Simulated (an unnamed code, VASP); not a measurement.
# What r²SCAN cost for Rb3Sc2N3

The system is a crystal of composition Rb3Sc2N3. A run at the r²SCAN level (8 atoms, 6×6×6 k mesh) took 81 s in the unnamed code, on 1 thread of an Arm Neoverse N1.

Starting cell: 8 atoms, space group R-3m, edges of 7.140 Å, angles of 56.8°, 29.77 Å³ per atom. Relaxation of cell and atoms, computed with VASP 6.6.1. Settings: plane waves to 600 eV with PAW (N, Rb_sv, Sc_sv); a 6×6×6 k mesh; no spin polarisation; PBE. Result: relaxed volume 30.03 Å³/atom, no gap.

Another cell: 8 atoms, space group R-3m, edges of 6.217 Å, angles of 69.2°, 25.35 Å³ per atom. Single point with forces and stress, run with the unnamed code. Settings: plane waves to 500 eV with PAW; a 6×6×6 k mesh; no spin polarisation. r²SCAN took 81 s on 1 thread of an Arm Neoverse N1. Result: no gap, pressure −1.1 GPa, largest force 0.233 eV/Å.

The r²SCAN run was launched with `dft run input.yaml --threads 1 --pin off --max-ram 2560MiB --backend cpu --events-out ev --progress --plain --runs-dir out`.

Times are wall-clock times, each measured once on a host shared with other jobs, which makes it rough. The times of the unnamed code are those of a development build of December 2026. Results belong to these settings; their convergence is not shown here.
